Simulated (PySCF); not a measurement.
# The cost of calculations on C9H3N3

C9H3N3 (SMILES N#Cc1ccc(C#N)c(C#N)c1) has 15 atoms, and is taken here as neutral and with spin multiplicity 1. An NMR calculation at the PBE0/pcSseg-1 level (219 basis functions) took 24 s in PySCF, on 2 threads of an Intel Xeon Platinum 8488C (Sapphire Rapids).

Neighbour distances: C–N 1.16 Å, C–C 1.39 to 1.43 Å, C–H 1.09 Å. NMR calculations, computed with PySCF 2.14.0 (with in-house routines). Settings: density fitting. Each run used 2 threads of an Intel Xeon Platinum 8488C (Sapphire Rapids).
- KT2 (pcSseg-2, 474 functions): 97 s; mean C shielding 60.2 ppm, mean H shielding 23.49 ppm, HOMO–LUMO gap 3.59 eV
- PBE0 (pcSseg-1, 219 functions; also field gradients): 24 s; mean C shielding 55.8 ppm, mean H shielding 23.34 ppm, HOMO–LUMO gap 5.36 eV

No cost ratio is given, since the runs differ in settings.

Times are wall-clock times, each measured once on a shared host, where other jobs can slow it. The results hold for the settings shown, and need not be converged.
